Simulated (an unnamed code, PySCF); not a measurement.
# How long does MP2 take for C2H5NSSi?

C2H5NSSi (SMILES N#CCS[SiH3]) has 10 atoms, and is taken here as neutral and with spin multiplicity 1. A run at the MP2/def2-TZVPP level (247 basis functions) needed 9.0 s in the unnamed code, on 2 threads of an Intel Xeon at 2.7 GHz.

Neighbour distances include: Si–S 2.15 Å, C–S 1.83 Å, C–N 1.16 Å, C–C 1.45 Å. NMR calculations, computed with PySCF 2.14.0 (with in-house routines). Settings: pcSseg-2 (264 functions); density fitting. Each run used 1 thread of an Arm Neoverse V2.

| Method | Mean C shielding (ppm) | Mean H shielding (ppm) | HOMO–LUMO gap (eV) |
| --- | --- | --- | --- |
| LDA | 107.8 | 26.42 | 4.67 |
| PBE | 109.2 | 26.96 | 4.78 |
| B3LYP | 108.7 | 27.32 | 6.53 |
| B97-2 | 113.6 | 27.32 | 6.71 |
| PBE0 | 113.2 | 27.16 | 7.00 |

Another geometry was used too. Neighbour distances include: Si–S 2.17 Å, C–S 1.85 Å, C–N 1.16 Å, C–C 1.46 Å. Single points, computed with the unnamed code. Each one ran with 2 threads of an Intel Xeon at 2.7 GHz.

| Method | Basis | Energy (hartree) | Correlation energy (hartree) | Wall time | Notes |
| --- | --- | --- | --- | --- | --- |
| MP2 | def2-TZVPP (247 functions) | −820.44414 | −0.80766 | 9.0 s | 13 frozen orbitals |
| CCSD(T) | def2-SVP (103 functions) | −819.96510 | −0.72379 | 9.0 s | 13 frozen orbitals |

No cost ratio is given, since the runs differ in settings.

Another geometry was used too. Neighbour distances include: Si–S 2.15 Å, C–S 1.85 Å, C–N 1.14 Å, C–C 1.44 Å. Single point, run with the unnamed code. Settings: def2-SVP (103 functions); no search from other starts. r²SCAN-D4 took 1.9 s on 2 threads of an Intel Xeon at 2.7 GHz. Result: energy −821.19097 hartree.

The MP2/def2-TZVPP run was launched with `dft run input.yaml --threads 2 --pin off --max-ram 4350MiB --events-out events.jsonl --progress --plain --runs-dir runs`.

Each time is the wall time of a single run on a host shared with other jobs, which makes it rough. The times of the unnamed code are those of a development build of December 2026. Unless noted, its times include a search for a lower state from other starts. Results belong to these settings; their convergence is not shown here.
